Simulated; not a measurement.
# CuNH4: results and run times by method

CuNH4 has 6 atoms, and is taken here as neutral and with spin multiplicity 3, which need not be its ground state. A run at the PBE0-D4/def2-TZVP level (100 basis functions) finished in 1.4 s, on 4 threads of an Intel Xeon Platinum 8259CL (Cascade Lake). Every run below took under ten seconds.

Neighbour distances: Cu–N 1.97 Å, Cu–H 1.48 Å, N–H 1.02 Å. Single points, run with an electronic-structure code. Settings: def2-TZVP (100 functions); unrestricted; no search from other starts. Each one ran with 4 threads of an Intel Xeon Platinum 8259CL (Cascade Lake).
- PBE-D4 (started from an earlier run): 1.0 s; energy −1697.25165 hartree
- r²SCAN-D4 (started from an earlier run): 1.9 s; energy −1697.51944 hartree
- PBE0-D4: 1.4 s; energy −1697.25206 hartree

No ratio to PBE-D4 is drawn for r²SCAN-D4 or PBE0-D4, because of different settings or a start from an earlier run.

The PBE0-D4 run was launched with `dft run in.yaml --threads 4 --pin off --events-out ev --progress --plain --max-ram 3916MiB`.

Times are wall-clock times, each measured once on a shared host, where other jobs can slow it. The times of the program are those of a development build of December 2026. Results belong to these settings; their convergence is not shown here.
